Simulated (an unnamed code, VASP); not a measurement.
CsCu2I3: PBEsol and r²SCAN

The system is a crystal of composition CsCu2I3. A relaxation of cell and atoms at the r²SCAN+rVV10 level (6 atoms, 6×6×2 k mesh) took 3.6 min in the unnamed code, on 2 threads of an AMD EPYC (Zen 3).

Starting cell: 6 atoms, space group P3m1, edges of 4.350, 4.350 and 12.761 Å, angles of 90°, 90° and 120°, 34.85 Å³ per atom. Relaxation of cell and atoms, run with the unnamed code. Settings: plane waves to 500 eV with PAW; a 6×6×2 k mesh; no spin polarisation. r²SCAN+rVV10 took 3.6 min on 2 threads of an AMD EPYC (Zen 3). Result: relaxed volume 35.58 Å³/atom, gap 0.95 eV.

The cell is the same as at the start above. Single point with forces and stress, computed with VASP 6.6.1. Settings: plane waves to 600 eV with PAW (Cs_sv, Cu, I); a 6×6×2 k mesh; no spin polarisation; PBEsol. Result: gap 0.76 eV, pressure 0.3 GPa, largest force 0.013 eV/Å.

The r²SCAN+rVV10 run was launched with:
    dft run input.yaml --threads 2 --pin off --max-ram 2211MiB --backend cpu --events-out ev --progress --plain --runs-dir out

Each time is the wall time of a single run on a host shared with other jobs, which makes it rough. The unnamed code was a development build of December 2026, and later builds may differ in speed. Gaps are read on the k mesh, which can miss the band edges. The results hold for the settings shown, and need not be converged.
